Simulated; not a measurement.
# The cost of calculations on C6H7BSe

C6H7BSe (SMILES Bc1ccc(C=C)[se]1) has 15 atoms, and is taken here as neutral and with spin multiplicity 1. A run at the CCSD(T)/def2-SVP level (165 basis functions) finished in 2.7 min, on 2 threads of an Arm Neoverse V2. Every run below took under five minutes.

Neighbour distances include: C–Se 1.88 to 1.89 Å, C–C 1.34 to 1.45 Å, B–C 1.52 Å, C–H 1.09 to 1.10 Å. Single points, run with an electronic-structure code. Each one ran with 2 threads of an Arm Neoverse V2.
- MP2 (def2-TZVPP, 363 functions; 16 frozen orbitals): 32 s; energy −2657.18138 hartree, correlation energy −1.32985 hartree
- CCSD(T) (def2-SVP, 165 functions; 16 frozen orbitals): 2.7 min; energy −2656.47786 hartree, correlation energy −1.20435 hartree

No cost ratio is given, since the runs differ in settings.

Another geometry was used too. Neighbour distances include: C–Se 1.87 to 1.89 Å, C–C 1.33 to 1.44 Å, B–C 1.52 Å, C–H 1.08 Å. Single point, computed with an electronic-structure code. Settings: def2-SVP (165 functions); no search from other starts. r²SCAN-D4 took 4.8 s on 2 threads of an Arm Neoverse V2. Result: energy −2658.56609 hartree, HOMO–LUMO gap 2.99 eV.

The CCSD(T)/def2-SVP run was launched with `dft run input.yaml --threads 2 --pin off --max-ram 5220MiB --events-out events.jsonl --progress --plain --runs-dir runs`.

Each time is the wall time of a single run on a shared host, where other jobs can slow it. The times of the program are those of a development build of December 2026. Unless noted, its times include a search for a lower state from other starts. Results belong to these settings; their convergence is not shown here.
